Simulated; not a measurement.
# How long does MP2 take for Cu6Al2?

Cu6Al2 has 8 atoms, and is taken here as neutral and with spin multiplicity 3, which need not be its ground state. A run at the MP2/def2-SVP level (222 basis functions) needed 48 s, on 4 threads of an Arm Neoverse V2, building on an earlier run. Every run below took under five minutes.

Neighbour distances: Cu–Cu 2.35 to 2.47 Å, Cu–Al 2.31 to 2.74 Å. Single points, run with an electronic-structure code. Settings: unrestricted; no search from other starts. Each one ran with 4 threads of an Arm Neoverse V2.

| Method | Basis | Energy (hartree) | Correlation energy (hartree) | Wall time | Notes |
| --- | --- | --- | --- | --- | --- |
| PBE-D4 | def2-SVP (222 functions) | −10324.88961 | – | 17 s | started from an earlier run |
| r²SCAN-D4 | def2-SVP (222 functions) | −10326.49780 | – | 54 s | started from an earlier run |
| HF | STO-3G (126 functions) | −10201.16148 | – | 1.7 min |  |
| PBE0-D4 | def2-SVP (222 functions) | −10324.89829 | – | 38 s | started from an earlier run |
| r²SCANh-D4 | def2-SVP (222 functions) | −10326.35363 | – | 59 s | started from an earlier run |
| MP2 | def2-SVP (222 functions) | −10318.02934 | −2.15661 | 48 s | 64 frozen orbitals; started from an earlier run |

No ratio to PBE-D4/def2-SVP is drawn for the higher levels, because of a start from an earlier run. ⟨S²⟩ of the unrestricted determinant reaches 9.49, against 2.00 for a pure spin state.

The MP2/def2-SVP run was launched with `dft run in.yaml --threads 4 --pin off --events-out ev --progress --plain --max-ram 6963MiB`.

Times are wall-clock times, each measured once on a shared host, where other jobs can slow it. The times of the program are those of a development build of December 2026. The results hold for the settings shown, and need not be converged.
